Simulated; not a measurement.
# The cost of calculations on Pb3O4

Pb3O4 has 7 atoms, and is taken here with a charge of +1 and with spin multiplicity 4, which need not be its ground state. A run at the CCSD(T)/def2-SVP level (134 basis functions) took 5.5 min, on 4 threads of an Intel Xeon at 2.5 GHz, building on an earlier run.

Neighbour distances: Pb–Pb 3.36 Å, Pb–O 2.09 to 2.26 Å, O–O 1.19 Å. No bond of normal length joins Pb3O2 and O2, which come within 3.24 Å. Single points, run with an electronic-structure code. Settings: unrestricted; no search from other starts; core potential; started from an earlier run. Each run used 4 threads of an Intel Xeon at 2.5 GHz.

| Method | Basis | Energy (hartree) | Correlation energy (hartree) | Wall time | Notes |
| --- | --- | --- | --- | --- | --- |
| PBE-D4 | def2-TZVP (274 functions) | −879.24273 | – | 14 s |  |
| revPBE-D4 | def2-TZVP (274 functions) | −879.60878 | – | 13 s |  |
| r²SCAN-D4 | def2-TZVP (274 functions) | −879.56106 | – | 26 s |  |
| PBE0-D4 | def2-TZVP (274 functions) | −879.10769 | – | 49 s |  |
| PBE-QIDH | def2-TZVP (274 functions) | −878.37510 | – | 52 s | 16 frozen orbitals |
| MP2 | def2-TZVP (274 functions) | −876.95254 | −2.07664 | 42 s | 16 frozen orbitals |
| CCSD(T) | def2-SVP (134 functions) | −875.50137 | −1.02340 | 5.5 min | 16 frozen orbitals |

No ratio to PBE-D4/def2-TZVP is drawn for the higher levels, because of different settings or a start from an earlier run.

The CCSD(T)/def2-SVP run was launched with `dft run in.yaml --threads 4 --pin off --events-out ev --progress --plain --max-ram 4787MiB`.

Each time is the wall time of a single run on a shared host, where other jobs can slow it. The program was a development build of December 2026, and later builds may differ in speed. Results belong to these settings; their convergence is not shown here.
